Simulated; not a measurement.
# C2H6Cl2GeSe2 at 11 levels of theory: results, times and hardware

C2H6Cl2GeSe2 (SMILES C[Se][Ge]([Cl])([Cl])[Se]C) has 13 atoms, and is taken here as neutral and with spin multiplicity 1. A run at the CCSD(T)/def2-TZVPP level (374 basis functions) needed 23 s, on one NVIDIA H100 GPU and 4 threads of an AMD EPYC 7R13 (Zen 3). Every run below took under a minute.

Neighbour distances: Ge–Se 2.32 Å, Ge–Cl 2.16 Å, C–Se 1.96 Å, C–H 1.09 Å. Single points, run with an electronic-structure code. Each one ran with one NVIDIA H100 GPU and 4 threads of an AMD EPYC 7R13 (Zen 3).

| Method | Basis | Energy (hartree) | Correlation energy (hartree) | HOMO–LUMO gap (eV) | Dipole (D) | Wall time | Notes |
| --- | --- | --- | --- | --- | --- | --- | --- |
| LDA | def2-TZVPP (374 functions) | −7866.83039 | – | 3.06 | – | 3.3 s |  |
| revPBE-D4 | def2-TZVPP (374 functions) | −7879.84009 | – | 3.26 | – | 4.3 s |  |
| B97M-V | def2-TZVPP (374 functions) | −7879.05184 | – | 3.85 | – | 4.7 s |  |
| r²SCAN-D4 | def2-TZVPP (374 functions) | −7880.41933 | – | 3.65 | 0.08 | 4.7 s | also forces |
| HSE06-D4 | def2-TZVPP (374 functions) | −7879.32681 | – | 4.47 | – | 3.6 s |  |
| LC-ωPBE | def2-TZVPP (374 functions) | −7879.31215 | – | 10.02 | – | 4.6 s |  |
| PBE0-D4 | def2-TZVPP (374 functions) | −7879.34071 | – | 5.23 | – | 4.8 s |  |
| B2PLYP | def2-TZVPP (374 functions) | −7879.08970 | – | – | – | 5.5 s | 39 frozen orbitals |
| MP2 | def2-QZVPP (701 functions) | −7876.11597 | −2.45673 | – | – | 8.0 s | 39 frozen orbitals |
| RPA@PBE | def2-TZVPP (374 functions) | −7875.77809 | −2.39330 | – | – | 4.4 s | 39 frozen orbitals |
| CCSD(T) | def2-TZVPP (374 functions) | −7875.13799 | −1.64333 | – | – | 23 s | 39 frozen orbitals |

No ratio to LDA/def2-TZVPP is drawn for the higher levels, because of different settings or a GPU on a shared host.

The CCSD(T)/def2-TZVPP run was launched with `dft run in.yaml --threads 4 --pin off --events-out ev --progress --plain --max-ram 66560MiB --backend cuda --devices 0, --max-vram 37GiB`.

Times are wall-clock times, each measured once on a host shared with other jobs, which makes it rough. Other jobs may have used the GPU too. The times of the program are those of a development build of December 2026. Unless noted, its times include a search for a lower state from other starts. The results hold for the settings shown, and need not be converged.
